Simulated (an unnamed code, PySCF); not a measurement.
# The cost of calculations on C6H7FSi

C6H7FSi (SMILES Fc1ccccc1[SiH3]) has 15 atoms, and is taken here as neutral and with spin multiplicity 1. A run at the CCSD(T)/def2-SVP level (151 basis functions) needed 21 s in the unnamed code, on 2 threads of an Intel Xeon 6975P-C (Granite Rapids).

Neighbour distances include: Si–C 1.88 Å, C–F 1.35 Å, C–C 1.39 to 1.41 Å, Si–H 1.49 Å. Single points, run with the unnamed code. Each run used 2 threads of an Intel Xeon 6975P-C (Granite Rapids).

| Method | Basis | Energy (hartree) | Correlation energy (hartree) | Wall time | Notes |
| --- | --- | --- | --- | --- | --- |
| MP2 | def2-TZVPP (357 functions) | −621.10011 | −1.31237 | 14 s | 12 frozen orbitals |
| CCSD(T) | def2-SVP (151 functions) | −620.46733 | −1.15625 | 21 s | 12 frozen orbitals |

No cost ratio is given, since the runs differ in settings.

Another geometry was used too. Neighbour distances include: Si–C 1.89 Å, C–F 1.36 Å, C–C 1.38 to 1.39 Å, Si–H 1.46 Å. NMR calculation with field gradients, computed with PySCF 2.14.0 (with in-house routines). Settings: pcSseg-1 (178 functions); density fitting; PBE0. Result: mean C shielding 48.5 ppm, mean H shielding 25.44 ppm, HOMO–LUMO gap 6.57 eV.

Neighbour distances include: Si–C 1.89 Å, C–F 1.36 Å, C–C 1.38 to 1.39 Å, Si–H 1.46 Å. Single point, computed with the unnamed code. Settings: def2-SVP (151 functions); no search from other starts. r²SCAN-D4 took 1.7 s on 2 threads of an Intel Xeon 6975P-C (Granite Rapids). Result: energy −621.63811 hartree, HOMO–LUMO gap 4.99 eV.

The CCSD(T)/def2-SVP run was launched with `dft run input.yaml --threads 2 --pin off --max-ram 5220MiB --events-out events.jsonl --progress --plain --runs-dir runs`.

Times are wall-clock times, each measured once on a host shared with other jobs, which makes it rough. The unnamed code was a development build of December 2026, and later builds may differ in speed. Unless noted, its times include a search for a lower state from other starts. The results hold for the settings shown, and need not be converged.
